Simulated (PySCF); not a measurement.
# The cost of calculations on C6H7N2

C6H7N2 (SMILES C#CC[n+]1cc[nH]c1) has 15 atoms, and is taken here with a charge of +1 and with spin multiplicity 1. A TDDFT calculation at the PBE0/def2-SVPD level (216 basis functions) needed 37 s in PySCF, on 1 thread of an Arm Neoverse V1. Every run below took under a minute.

Neighbour distances: C–N 1.33 to 1.45 Å, C–C 1.20 to 1.45 Å, N–H 1.01 Å, C–H 1.05 to 1.09 Å. TDDFT calculations with polarisability, computed with PySCF 2.14.0 (with in-house routines). Settings: density fitting. Hardware for each run: 1 thread of an Arm Neoverse V1.

| Method | Basis | Lowest singlet excitation (eV) | HOMO–LUMO gap (eV) | Wall time | Notes |
| --- | --- | --- | --- | --- | --- |
| BLYP | pcseg-1 (147 functions) | 4.94 | 4.87 | 9.3 s | 1 singlet; continuum solvent, chloroform |
| PBE0 | def2-SVPD (216 functions) | 5.43 | 6.47 | 37 s | 6 singlets and 2 triplets; also fields on a grid |

No ratio is drawn from the two times, since the runs differ in settings.

Times are wall-clock times, each measured once on a shared host, where other jobs can slow it. Results belong to these settings; their convergence is not shown here.
